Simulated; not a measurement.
W17Se36: results and run times by method

The system is a supercell of composition W17Se36 with a charge of −3 per cell. A run at the HSE06 level (53 atoms, 1×1×1 shifted k mesh) took 62 s, on one NVIDIA H100 GPU and 2 threads of an AMD EPYC 7R13 (Zen 3). Every run below took under five minutes.

Cell: 53 atoms, edges of 9.750, 9.750 and 12.826 Å, angles of 90°, 90° and 120°, 19.92 Å³ per atom. Single points with forces, run with an electronic-structure code. Settings: a 1×1×1 shifted k mesh; spin-polarised; total moment held. Each one ran with one NVIDIA H100 GPU and 2 threads of an AMD EPYC 7R13 (Zen 3).

Method  Basis                         Gap (eV)  Largest force (eV/Å)  Net moment (μB)  Wall time
LDA     PAW (an earlier set), 420 eV  0.10      0.507                 1.00             9.0 s
PBEsol  PAW (an earlier set), 420 eV  0.13      0.282                 1.00             7.1 s
r²SCAN  PAW (an earlier set), 500 eV  0.25      0.430                 1.00             18 s
HSE06   PAW (an earlier set), 420 eV  –         0.631                 –                62 s

No ratio to LDA is drawn for r²SCAN or HSE06, because of different settings or searches for a lower state. At one k point in this cell, the results of HSE06 may be off.

Each time is the wall time of a single run on a host shared with other jobs, which makes it rough. Other jobs may have used the GPU too. The program was a development build of December 2026, and later builds may differ in speed. With spin, its times can include a search for a lower state. Gaps lie between the cell's highest filled and lowest empty level on the k mesh. The 1×1×1 mesh is coarse, and a denser one would cost more. Some runs may not have reached the lowest state. The results hold for the settings shown, and need not be converged.
